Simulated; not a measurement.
# CuSi216 at 2 levels of theory: results, times and hardware

The system is a supercell of composition CuSi216 with a charge of +1 per cell. A run at the HSE06 level (217 atoms, 1×1×1 shifted k mesh) finished in 4.0 min, on one NVIDIA GB200 GPU and 8 threads of an Arm Neoverse V2. Every run below took under ten minutes.

Cell: 217 atoms, edges of 16.298 Å, angles of 90°, 19.95 Å³ per atom. Single point with forces, populations and analysis of states, computed with an electronic-structure code. Settings: plane waves to 420 eV with PAW; a 1×1×1 shifted k mesh; no spin polarisation; symmetry off. HSE06 took 4.0 min on one NVIDIA GB200 GPU and 8 threads of an Arm Neoverse V2. Result: gap 1.32 eV, largest force 0.120 eV/Å.

Another structure of this composition, at the start: 217 atoms, edges of 16.293 Å, angles of 90°, 19.93 Å³ per atom. Relaxation of the atoms, run with an electronic-structure code. Settings: plane waves to 420 eV with PAW; a 1×1×1 k mesh; no spin polarisation. PBE took 5.6 min on 8 threads of an Intel Xeon Platinum 8375C (Ice Lake). Result: gap 0.53 eV.

The HSE06 run was launched with `dft run in.yaml --threads 8 --pin off --max-ram 118750MiB --runs-dir r --events-out ev --progress --plain --backend cuda --devices 0, --max-vram 170GiB`.

Each time is the wall time of a single run on a shared host, where other jobs can slow it. Other jobs may have used the GPU too. The program was a development build of December 2026, and later builds may differ in speed. Gaps lie between the cell's highest filled and lowest empty level on the k mesh. The results hold for the settings shown, and need not be converged.
